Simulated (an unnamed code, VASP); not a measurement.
# What HSE06 cost for Si48C48H

The system is a supercell of composition Si48C48H. A run at the HSE06 level (97 atoms, 1×1×1 shifted k mesh) finished in 25 s in the unnamed code, on one NVIDIA H100 GPU and 4 threads of an AMD EPYC 7R13 (Zen 3).

Cell: 97 atoms, edges of 10.718, 10.718 and 10.129 Å, angles of 90°, 90° and 120°, 10.39 Å³ per atom. Single points with forces, computed with the unnamed code. Settings: a 1×1×1 shifted k mesh; spin-polarised; total moment held. Each run used one NVIDIA H100 GPU and 4 threads of an AMD EPYC 7R13 (Zen 3).
- r²SCAN (plane waves to 500 eV with PAW): 3.9 s; gap 1.45 eV, largest force 0.057 eV/Å, net moment 1.00 μB
- HSE06 (plane waves to 420 eV with PAW): 25 s; largest force 0.166 eV/Å

No ratio is drawn from the two times, since the runs differ in settings. At one k point in this cell, the results of HSE06 may be off.

Another structure of this composition, at the start: 97 atoms, edges of 9.234, 10.663 and 10.076 Å, angles of 90°, 10.23 Å³ per atom. Relaxation of the atoms, computed with VASP 6.6.1. Further output: populations. Settings: plane waves to 520 eV with PAW (C, H, Si); a 1×1×1 shifted k mesh; spin-polarised; symmetry off; PBEsol. Result: net moment 0.98 μB.

Each time is the wall time of a single run on a host shared with other jobs, which makes it rough. Other jobs may have used the GPU too. The unnamed code was a development build of December 2026, and later builds may differ in speed. With spin, its times can include a search for a lower state. Gaps lie between the cell's highest filled and lowest empty level on the k mesh. The results hold for the settings shown, and need not be converged.
